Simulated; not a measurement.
C3H9NS: results and run times by method

C3H9NS (SMILES CSC(C)N) has 14 atoms, and is taken here as neutral and with spin multiplicity 1. A run at the CCSD(T)/def2-TZVPP level (292 basis functions) took 6.3 min, on 4 threads of an Arm Neoverse V1.

Neighbour distances include: C–S 1.79 to 1.84 Å, C–N 1.44 Å, C–C 1.51 Å, N–H 1.01 Å. Single points, computed with an electronic-structure code. Each one ran with 4 threads of an Arm Neoverse V1.

Method     Basis                       Energy (hartree)  Correlation energy (hartree)  HOMO–LUMO gap (eV)  Dipole (D)  Wall time  Notes
PBE-D4     def2-TZVPP (292 functions)  −572.36439        –                             4.98                1.34        3.5 s      also forces
r²SCAN-D4  def2-TZVPP (292 functions)  −572.63032        –                             5.59                1.40        7.0 s      also forces
B3LYP-D4   def2-TZVPP (292 functions)  −572.80383        –                             6.59                1.32        7.0 s      also forces
PBE0-D4    def2-TZVPP (292 functions)  −572.42100        –                             7.13                –           4.3 s
ωB97X-V    def2-TZVPP (292 functions)  −572.65149        –                             11.43               –           11 s
B2PLYP     def2-TZVPP (292 functions)  −572.47283        –                             –                   –           8.5 s      9 frozen orbitals
MP2        def2-QZVPP (568 functions)  −571.90841        −0.99043                      –                   –           40 s       9 frozen orbitals
CCSD(T)    def2-TZVPP (292 functions)  −571.91882        −1.02067                      –                   –           6.3 min    9 frozen orbitals

On like hardware and at like settings, r²SCAN-D4/def2-TZVPP took about 2.0 times as long as PBE-D4/def2-TZVPP, and B3LYP-D4/def2-TZVPP about 2.0 times. No ratio to PBE-D4/def2-TZVPP is drawn for the other higher levels, since the runs differ in settings.

The CCSD(T)/def2-TZVPP run was launched with:
    dft run in.yaml --threads 4 --pin off --events-out ev --progress --plain --max-ram 10444MiB

Each time is the wall time of a single run on a shared host, where other jobs can slow it. The times of the program are those of a development build of December 2026. Unless noted, its times include a search for a lower state from other starts. Results belong to these settings; their convergence is not shown here.
